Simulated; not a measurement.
# C5B: results and run times by method

C5B has 6 atoms, and is taken here as neutral and with spin multiplicity 2. A run at the CCSD(T)/def2-TZVPP level (186 basis functions) finished in 3.6 min, on 4 threads of an Intel Xeon Platinum 8488C (Sapphire Rapids), building on an earlier run.

Neighbour distances: C–C 1.30 to 1.39 Å, B–C 1.49 to 1.83 Å. Single points, computed with an electronic-structure code. Settings: unrestricted; no search from other starts. Each run used 4 threads of an Intel Xeon Platinum 8488C (Sapphire Rapids).

| Method | Basis | Energy (hartree) | Correlation energy (hartree) | Dipole (D) | Wall time | Notes |
| --- | --- | --- | --- | --- | --- | --- |
| LDA | def2-TZVP (186 functions) | −213.09025 | – | – | 0.90 s | started from an earlier run |
| PBE-D4 | def2-TZVP (186 functions) | −214.84015 | – | 0.37 | 1.6 s | started from an earlier run; also forces |
| r²SCAN-D4 | def2-TZVP (186 functions) | −214.98213 | – | – | 2.9 s | started from an earlier run |
| HF | 6-31G (54 functions) | −213.52860 | – | – | 0.30 s |  |
| LC-ωPBE | def2-TZVP (186 functions) | −214.89434 | – | – | 4.0 s | started from an earlier run |
| PBE0-D4 | def2-TZVP (186 functions) | −214.83546 | – | – | 2.2 s | started from an earlier run |
| r²SCANh-D4 | def2-TZVP (186 functions) | −214.96624 | – | – | 3.4 s | started from an earlier run |
| MP2 | def2-TZVP (186 functions) | −214.52580 | −0.78615 | – | 2.1 s | 6 frozen orbitals; started from an earlier run |
| RPA@PBE | def2-TZVP (186 functions) | −214.94328 | −1.27231 | – | 2.6 s | 6 frozen orbitals; started from an earlier run |
| CCSD(T) | def2-TZVPP (186 functions) | −214.60195 | −0.86229 | – | 3.6 min | 6 frozen orbitals; started from an earlier run |

No ratio to PBE-D4/def2-TZVP is drawn for the higher levels, since the runs differ in settings. ⟨S²⟩ of the unrestricted determinant reaches 0.95, against 0.75 for a pure spin state.

The CCSD(T)/def2-TZVPP run was launched with `dft run in.yaml --threads 4 --pin off --events-out ev --progress --plain --max-ram 4787MiB`.

Each time is the wall time of a single run on a shared host, where other jobs can slow it. The times of the program are those of a development build of December 2026. The results hold for the settings shown, and need not be converged.
